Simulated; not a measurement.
# What r²SCAN and PBE0 cost for CuSi2H3Cl

CuSi2H3Cl (SMILES [SiH3][Si+](Cl)[Cu]) has 7 atoms, and is taken here with a charge of +1 and with spin multiplicity 3, which need not be its ground state. A run at the PBE0/def2-TZVPD level (207 basis functions) needed 14 s, on 1 thread of an Intel Xeon 6975P-C (Granite Rapids). Every run below took under a minute.

Neighbour distances: Cu–Si 2.20 Å, Si–Cl 2.05 Å, Si–Si 2.38 Å, Si–H 1.50 Å. Single point, computed with an electronic-structure code. Settings: def2-TZVPD (207 functions); unrestricted. PBE0 took 14 s on 1 thread of an Intel Xeon 6975P-C (Granite Rapids). Result: energy −2680.60430 hartree.

Another geometry was used too. Neighbour distances: Cu–Si 2.29 Å, Si–Cl 2.01 Å, Si–Si 2.41 Å, Si–H 1.47 Å. Single point, run with an electronic-structure code. Settings: def2-SVP (100 functions); unrestricted; no search from other starts. r²SCAN-D4 took 4.5 s on 1 thread of an Intel Xeon 6975P-C (Granite Rapids). Result: energy −2680.54202 hartree.

The PBE0/def2-TZVPD run was launched with `dft run input.yaml --threads 1 --pin off --max-ram 2610MiB --events-out events.jsonl --progress --plain --runs-dir runs`.

Each time is the wall time of a single run on a shared host, where other jobs can slow it. The times of the program are those of a development build of December 2026. Unless noted, its times include a search for a lower state from other starts. The results hold for the settings shown, and need not be converged.
